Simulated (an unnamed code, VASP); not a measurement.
# TiCr: results and run times by method

The system is a crystal of composition TiCr. A relaxation of cell and atoms at the r²SCAN level (2 atoms, 6×6×6 k mesh) took 2.8 min in VASP, with 1 MPI rank on an Intel Xeon Platinum 8488C (Sapphire Rapids).

Starting cell: 2 atoms, space group Pm-3m, edges of 3.021 Å, angles of 90°, 13.78 Å³ per atom. Relaxation of cell and atoms, computed with VASP 6.6.1. Further output: populations. Settings: plane waves to 550 eV with PAW (Cr_pv, Ti_sv); a 6×6×6 k mesh; spin-polarised. r²SCAN took 2.8 min with 1 MPI rank on an Intel Xeon Platinum 8488C (Sapphire Rapids). Result: relaxed volume 14.79 Å³/atom, no gap, net moment 1.82 μB.

The time of r²SCAN includes a first relaxation with PBE, which took 34 s.

Starting cell: 2 atoms, space group Pm-3m, edges of 3.001 Å, angles of 90°, 13.52 Å³ per atom. Relaxation of cell and atoms, run with the unnamed code. Further output: populations. Settings: plane waves to 420 eV with PAW; a 14×14×14 k mesh; spin-polarised; PBEsol. Result: relaxed volume 13.59 Å³/atom, no gap, net moment 1.12 μB.

Each step of the r²SCAN run was launched with `mpirun -np 1 vasp_std > vasp.out`.

Each time is the wall time of a single run on a shared host, where other jobs can slow it. The unnamed code was a development build of December 2026. The results hold for the settings shown, and need not be converged.
